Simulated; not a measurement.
How long does r²SCAN take for BP2H3?

BP2H3 (SMILES BP=P) has 6 atoms, and is taken here as neutral and with spin multiplicity 1. A run at the r²SCAN-D4/def2-SVP level (65 basis functions) took 1.6 s, on 1 thread of an Arm Neoverse V2. Every run below took under ten seconds.

Neighbour distances: P–P 2.04 Å, B–P 1.88 Å, P–H 1.41 Å, B–H 1.17 Å. Single points, computed with an electronic-structure code. Each run used 1 thread of an Arm Neoverse V2.

Method     Basis                    Energy (hartree)  HOMO–LUMO gap (eV)  Wall time  Notes
r²SCAN-D4  def2-SVP (65 functions)  −708.99817        1.67                1.6 s      no search from other starts
HF         STO-3G (26 functions)    −699.86880        –                   0.12 s

No ratio is drawn from the two times, since the runs differ in settings.

The r²SCAN-D4/def2-SVP run was launched with:
    dft run input.yaml --threads 1 --pin off --max-ram 2610MiB --events-out events.jsonl --progress --plain --runs-dir runs

Each time is the wall time of a single run on a shared host, where other jobs can slow it. The times of the program are those of a development build of December 2026. Unless noted, its times include a search for a lower state from other starts. Results belong to these settings; their convergence is not shown here.
